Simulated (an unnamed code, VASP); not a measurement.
# In2Ga6As8: results and run times by method

The system is an interface cell of composition In2Ga6As8. A run at the HSE06+SOC level (16 atoms, 3×4×1 k mesh) needed 52 s in the unnamed code, on one NVIDIA GB200 GPU and 8 threads of an Arm Neoverse V2.

Cell: 16 atoms, edges of 6.570, 3.989 and 14.281 Å, angles of 90°. Single point with forces, populations and analysis of states, computed with the unnamed code. Settings: plane waves to 420 eV with PAW; a 3×4×1 k mesh; noncollinear spin. HSE06+SOC took 52 s on one NVIDIA GB200 GPU and 8 threads of an Arm Neoverse V2. Result: gap 0.97 eV, largest force 0.046 eV/Å.

The cell is the same as above. Single point with forces, stress and fields on a grid, computed with VASP 6.6.1. Settings: plane waves to 400 eV with PAW (As, Ga_d, In_d); a 4×6×2 k mesh; no spin polarisation; PBEsol. Result: gap 0.12 eV, largest force 0.017 eV/Å.

The HSE06+SOC run was launched with `dft run in.yaml --threads 8 --pin off --max-ram 118750MiB --runs-dir r --events-out ev --progress --plain --backend cuda --devices 0, --max-vram 170GiB`.

Times are wall-clock times, each measured once on a shared host, where other jobs can slow it. Other jobs may have used the GPU too. The times of the unnamed code are those of a development build of December 2026. With spin, its times can include a search for a lower state. Gaps lie between the cell's highest filled and lowest empty level on the k mesh. Results belong to these settings; their convergence is not shown here.
